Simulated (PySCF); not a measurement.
# Timings for C4H8SSe: mPW1PW91 and PBE0

C4H8SSe (SMILES C=C[Se]CSC) has 14 atoms, and is taken here as neutral and with spin multiplicity 1. An NMR calculation at the PBE0/pcSseg-1 level (173 basis functions) finished in 12 s in PySCF, on 1 thread of an AMD EPYC 9R45 (Zen 5). Every run below took under a minute.

Neighbour distances: C–Se 1.90 to 2.00 Å, C–S 1.80 to 1.81 Å, C–C 1.32 Å, C–H 1.08 to 1.09 Å. NMR calculations, computed with PySCF 2.14.0 (with in-house routines). Settings: density fitting. Each run used 1 thread of an AMD EPYC 9R45 (Zen 5).

| Method | Basis | Mean C shielding (ppm) | Mean H shielding (ppm) | HOMO–LUMO gap (eV) | Wall time | Notes |
| --- | --- | --- | --- | --- | --- | --- |
| PBE0 | pcSseg-1 (173 functions) | 102.6 | 27.67 | 5.95 | 12 s | also field gradients |
| mPW1PW91 | aug-pcSseg-1 (259 functions) | 100.8 | 27.55 | 5.68 | 21 s |  |

No cost ratio is given, since the runs differ in settings.

Each time is the wall time of a single run on a host shared with other jobs, which makes it rough. Results belong to these settings; their convergence is not shown here.
